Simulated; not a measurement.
# The cost of calculations on C4H2F4O3

C4H2F4O3 (SMILES O=C1OCC(F)(C(F)(F)F)O1) has 13 atoms, and is taken here as neutral and with spin multiplicity 1. A run at the CCSD(T)/def2-SVP level (164 basis functions) took 4.6 min, on 2 threads of an Intel Xeon at 2.7 GHz.

Neighbour distances: C–F 1.34 to 1.37 Å, C–O 1.19 to 1.42 Å, C–C 1.54 Å, C–H 1.11 Å. Single points, computed with an electronic-structure code. Each one ran with 2 threads of an Intel Xeon at 2.7 GHz.
- MP2 (def2-TZVPP, 369 functions; 11 frozen orbitals): 41 s; energy −777.62985 hartree, correlation energy −2.29869 hartree
- CCSD(T) (def2-SVP, 164 functions; 11 frozen orbitals): 4.6 min; energy −776.24651 hartree, correlation energy −1.86443 hartree

No ratio is drawn from the two times, since the runs differ in settings.

Another geometry was used too. Neighbour distances: C–F 1.32 to 1.37 Å, C–O 1.17 to 1.41 Å, C–C 1.55 Å, C–H 1.09 Å. Single point, computed with an electronic-structure code. Settings: def2-SVP (164 functions); no search from other starts. r²SCAN-D4 took 6.3 s on 2 threads of an Intel Xeon at 2.7 GHz. Result: energy −777.75102 hartree, HOMO–LUMO gap 7.56 eV.

The CCSD(T)/def2-SVP run was launched with `dft run input.yaml --threads 2 --pin off --max-ram 5220MiB --events-out events.jsonl --progress --plain --runs-dir runs`.

Each time is the wall time of a single run on a shared host, where other jobs can slow it. The program was a development build of December 2026, and later builds may differ in speed. Unless noted, its times include a search for a lower state from other starts. The results hold for the settings shown, and need not be converged.
